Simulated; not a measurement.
# Ge2H3Br at 3 levels of theory: results, times and hardware

Ge2H3Br (SMILES [GeH3][Ge][Br]) has 6 atoms, and is taken here as neutral and with spin multiplicity 1. A run at the CCSD(T)/def2-TZVP level (162 basis functions) took 64 s, on 2 threads of an Intel Xeon Platinum 8259CL (Cascade Lake). Every run below took under five minutes.

Neighbour distances: Ge–Br 2.38 Å, Ge–Ge 2.54 Å, Ge–H 1.55 Å. Single points, computed with an electronic-structure code. Hardware for each run: 2 threads of an Intel Xeon Platinum 8259CL (Cascade Lake).

| Method | Basis | Energy (hartree) | Correlation energy (hartree) | HOMO–LUMO gap (eV) | Dipole (D) | Wall time | Notes |
| --- | --- | --- | --- | --- | --- | --- | --- |
| PBE0 | def2-TZVPD (192 functions) | −6729.16790 | – | 3.22 | 1.69 | 9.0 s | also forces |
| CCSD(T) | def2-TZVP (162 functions) | −6725.72652 | −0.80302 | – | – | 64 s | 27 frozen orbitals |

No ratio is drawn from the two times, since the runs differ in settings.

Another geometry was used too. Neighbour distances: Ge–Br 2.34 Å, Ge–Ge 2.52 Å, Ge–H 1.51 to 1.52 Å. Single point, computed with an electronic-structure code. Settings: def2-SVP (111 functions); no search from other starts. r²SCAN-D4 took 2.4 s on 2 threads of an Intel Xeon Platinum 8259CL (Cascade Lake). Result: energy −6729.13082 hartree, HOMO–LUMO gap 1.89 eV.

The CCSD(T)/def2-TZVP run was launched with `dft run input.yaml --threads 2 --pin off --max-ram 4350MiB --events-out events.jsonl --progress --plain --runs-dir runs`.

Times are wall-clock times, each measured once on a shared host, where other jobs can slow it. The times of the program are those of a development build of December 2026. Unless noted, its times include a search for a lower state from other starts. Results belong to these settings; their convergence is not shown here.
